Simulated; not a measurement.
# C5H5AgBrN: results and run times by method

C5H5AgBrN (SMILES [Br][Ag-][n+]1ccccc1) has 13 atoms, and is taken here as neutral and with spin multiplicity 1. A run at the CCSD(T)/def2-TZVPP level (360 basis functions) needed 49 s, on one NVIDIA H100 GPU and 2 threads of an AMD EPYC 7R13 (Zen 3). Every run below took under a minute.

Neighbour distances include: Ag–Br 2.40 Å, Ag–N 2.14 Å, C–N 1.34 Å, C–C 1.38 Å. Single points, computed with an electronic-structure code. Settings: core potential. Hardware for each run: one NVIDIA H100 GPU and 2 threads of an AMD EPYC 7R13 (Zen 3).

| Method | Basis | Energy (hartree) | Correlation energy (hartree) | HOMO–LUMO gap (eV) | Dipole (D) | Wall time | Notes |
| --- | --- | --- | --- | --- | --- | --- | --- |
| LDA | def2-TZVPP (360 functions) | −2963.58378 | – | 2.07 | – | 4.8 s |  |
| BLYP-D4 | def2-TZVPP (360 functions) | −2969.53989 | – | 2.11 | – | 6.5 s |  |
| B97M-V | def2-TZVPP (360 functions) | −2969.14237 | – | 2.60 | – | 9.0 s |  |
| r²SCAN-D4 | def2-TZVPP (360 functions) | −2969.50896 | – | 2.46 | 10.96 | 8.6 s | also forces |
| BHLYP-D4 | def2-TZVPP (360 functions) | −2969.37064 | – | 6.13 | – | 9.5 s |  |
| HSE06-D4 | def2-TZVPP (360 functions) | −2969.01190 | – | 3.32 | – | 8.5 s |  |
| PBE0-D4 | def2-TZVPP (360 functions) | −2969.02274 | – | 4.09 | – | 6.0 s |  |
| PBE-QIDH | def2-TZVPP (360 functions) | −2968.60549 | – | – | – | 10 s | 15 frozen orbitals |
| MP2 | def2-QZVPP (669 functions) | −2967.87332 | −2.40982 | – | – | 15 s | 15 frozen orbitals |
| RPA@PBE | def2-TZVPP (360 functions) | −2968.15372 | −2.84687 | – | – | 5.5 s | 15 frozen orbitals |
| CCSD(T) | def2-TZVPP (360 functions) | −2967.41216 | −2.01026 | – | – | 49 s | 15 frozen orbitals |

No ratio to LDA/def2-TZVPP is drawn for the higher levels, because of different settings or a GPU on a shared host.

The CCSD(T)/def2-TZVPP run was launched with `dft run in.yaml --threads 2 --pin off --events-out ev --progress --plain --max-ram 22528MiB --backend cuda --devices 0, --max-vram 18GiB`.

Each time is the wall time of a single run on a host shared with other jobs, which makes it rough. Other jobs may have used the GPU too. The times of the program are those of a development build of December 2026. Unless noted, its times include a search for a lower state from other starts. The results hold for the settings shown, and need not be converged.
